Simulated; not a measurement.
# What LDA and CCSD(T) cost for BSi3F9

BSi3F9 (SMILES F[Si](F)(F)B([Si](F)(F)F)[Si](F)(F)F) has 13 atoms, and is taken here as neutral and with spin multiplicity 1. A run at the CCSD(T)/def2-TZVPP level (436 basis functions) finished in 50 s, on one NVIDIA H100 GPU and 4 threads of an AMD EPYC 7R13 (Zen 3).

Neighbour distances: Si–F 1.58 Å, B–Si 2.00 Å. Single points, computed with an electronic-structure code. Hardware for each run: one NVIDIA H100 GPU and 4 threads of an AMD EPYC 7R13 (Zen 3).

| Method | Basis | Energy (hartree) | Correlation energy (hartree) | HOMO–LUMO gap (eV) | Wall time | Notes |
| --- | --- | --- | --- | --- | --- | --- |
| LDA | def2-TZVPP (436 functions) | −1783.57156 | – | 2.63 | 3.0 s |  |
| BLYP-D4 | def2-TZVPP (436 functions) | −1792.93246 | – | 2.91 | 2.1 s |  |
| B97M-V | def2-TZVPP (436 functions) | −1792.44734 | – | 3.34 | 2.5 s |  |
| r²SCAN-D4 | def2-TZVPP (436 functions) | −1792.53214 | – | 3.29 | 2.2 s | also forces |
| CAM-B3LYP-D4 | def2-TZVPP (436 functions) | −1792.81397 | – | 7.76 | 2.8 s |  |
| HSE06-D4 | def2-TZVPP (436 functions) | −1791.67613 | – | 4.33 | 2.8 s |  |
| PBE0-D4 | def2-TZVPP (436 functions) | −1791.73297 | – | 5.12 | 1.9 s |  |
| PBE-QIDH | def2-TZVPP (436 functions) | −1791.37438 | – | – | 6.0 s | 25 frozen orbitals |
| MP2 | def2-QZVPP (780 functions) | −1790.48479 | −2.88927 | – | 6.5 s | 25 frozen orbitals |
| RPA@PBE | def2-TZVPP (436 functions) | −1791.30306 | −3.95829 | – | 4.4 s | 25 frozen orbitals |
| CCSD(T) | def2-TZVPP (436 functions) | −1790.25427 | −2.73177 | – | 50 s | 25 frozen orbitals |

No ratio to LDA/def2-TZVPP is drawn for the higher levels, because of different settings or a GPU on a shared host.

The CCSD(T)/def2-TZVPP run was launched with `dft run in.yaml --threads 4 --pin off --events-out ev --progress --plain --max-ram 46080MiB --backend cuda --devices 0, --max-vram 37GiB`.

Each time is the wall time of a single run on a shared host, where other jobs can slow it. Other jobs may have used the GPU too. The times of the program are those of a development build of December 2026. Unless noted, its times include a search for a lower state from other starts. The results hold for the settings shown, and need not be converged.
